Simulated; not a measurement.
# The cost of calculations on Si4H7

Si4H7 has 11 atoms, and is taken here with a charge of +1 and with spin multiplicity 1. A run at the r²SCAN-D4/def2-SVP level (107 basis functions) took 1.7 s, on 2 threads of an Intel Xeon Platinum 8375C (Ice Lake).

Neighbour distances: Si–Si 2.21 to 2.25 Å, Si–H 1.46 to 1.50 Å. No bond of normal length joins Si2H3 and Si2H4, which come within 6.16 Å. Single points, run with an electronic-structure code. Each run used 2 threads of an Intel Xeon Platinum 8375C (Ice Lake).

| Method | Basis | Energy (hartree) | Wall time | Notes |
| --- | --- | --- | --- | --- |
| r²SCAN-D4 | def2-SVP (107 functions) | −1161.22415 | 1.7 s | no search from other starts |
| HF | STO-3G (43 functions) | −1146.04642 | 0.28 s |  |

No cost ratio is given, since the runs differ in settings.

The r²SCAN-D4/def2-SVP run was launched with `dft run input.yaml --threads 2 --pin off --max-ram 4350MiB --events-out events.jsonl --progress --plain --runs-dir runs`.

Times are wall-clock times, each measured once on a host shared with other jobs, which makes it rough. The program was a development build of December 2026, and later builds may differ in speed. Unless noted, its times include a search for a lower state from other starts. Results belong to these settings; their convergence is not shown here.
